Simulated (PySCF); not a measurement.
# C5H9FGeO2 at 2 levels of theory: results, times and hardware

C5H9FGeO2 (SMILES C[CH2][GeH2][C](F)(C=O)C=O) has 18 atoms, and is taken here as neutral and with spin multiplicity 1. A run at the B3LYP/def2-SVP level (189 basis functions) took 14 s in PySCF, on 1 thread of an Intel Xeon Platinum 8581C (Emerald Rapids). Every run below took under a minute.

Neighbour distances include: Ge–C 1.99 to 2.05 Å, C–F 1.38 Å, C–O 1.20 Å, C–C 1.48 to 1.52 Å. NMR calculation, run with PySCF 2.14.0 (with in-house routines). Settings: 6-31G* (162 functions); density fitting. mPW1PW91 took 24 s on 1 thread of an Intel Xeon Platinum 8581C (Emerald Rapids). Result: mean C shielding 94.9 ppm, mean H shielding 28.47 ppm, HOMO–LUMO gap 6.02 eV.

The geometry is the same as above. Single point, computed with PySCF 2.14.0 (with in-house routines). Settings: def2-SVP (189 functions); density fitting. B3LYP took 14 s on 1 thread of an Intel Xeon Platinum 8581C (Emerald Rapids). Result: energy −2522.64546 hartree, HOMO–LUMO gap 5.48 eV, dipole 2.82 D.

Each time is the wall time of a single run on a shared host, where other jobs can slow it. The results hold for the settings shown, and need not be converged.
